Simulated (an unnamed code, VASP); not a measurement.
# RbTlF3 at 2 levels of theory: results, times and hardware

The system is a crystal of composition RbTlF3. A run at the r²SCAN level (5 atoms, 8×8×8 k mesh) finished in 11 min in VASP, with 1 MPI rank on an Intel Xeon Platinum 8488C (Sapphire Rapids).

Starting cell: 5 atoms, space group Pm-3m, edges of 4.689 Å, angles of 90°, 20.62 Å³ per atom. Relaxation of cell and atoms, run with the unnamed code. Settings: plane waves to 420 eV with PAW; an 8×8×8 k mesh; no spin polarisation; PBE. Result: relaxed volume 21.36 Å³/atom, no gap.

Another cell: 5 atoms, space group Pm-3m, edges of 4.744 Å, angles of 90°, 21.36 Å³ per atom. Single point with populations, run with VASP 6.6.1. Settings: plane waves to 660 eV with PAW (F, Rb_sv, Tl_d); an 8×8×8 k mesh; spin-polarised. r²SCAN took 11 min with 1 MPI rank on an Intel Xeon Platinum 8488C (Sapphire Rapids). Result: no gap, pressure −2.4 GPa.

The time of r²SCAN includes a first step with PBE, which took 3.7 min. A busy host probably lengthened the run of r²SCAN.

Each step of the r²SCAN run was launched with `mpirun -np 1 vasp_std > vasp.out`.

Times are wall-clock times, each measured once on a host shared with other jobs, which makes it rough. The unnamed code was a development build of December 2026. Results belong to these settings; their convergence is not shown here.
